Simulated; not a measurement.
# C26H18F6 at 2 levels of theory: results, times and hardware

C26H18F6 has 50 atoms, and is taken here with a charge of +1 and with spin multiplicity 2. A run at the PBE0-D4/def2-TZVP level (1100 basis functions) finished in 20 s, on one NVIDIA H100 GPU and 2 threads of an AMD EPYC 7R13 (Zen 3). Every run below took under a minute.

Neighbour distances: C–F 1.35 to 1.36 Å, C–C 1.35 to 1.51 Å, C–H 1.10 Å. Single points, computed with an electronic-structure code. Settings: def2-TZVP (1100 functions); unrestricted; no search from other starts; density fitting. Each one ran with one NVIDIA H100 GPU and 2 threads of an AMD EPYC 7R13 (Zen 3).
- PBE-D4 (started from an earlier run): 15 s; energy −1599.26335 hartree
- PBE0-D4: 20 s; energy −1599.31735 hartree

No cost ratio is given, since the runs differ in settings.

The PBE0-D4 run was launched with `dft run in.yaml --threads 2 --pin off --events-out ev --progress --plain --max-ram 32768MiB --backend cuda --devices 0, --max-vram 18GiB`.

Each time is the wall time of a single run on a shared host, where other jobs can slow it. Other jobs may have used the GPU too. The times of the program are those of a development build of December 2026. The results hold for the settings shown, and need not be converged.
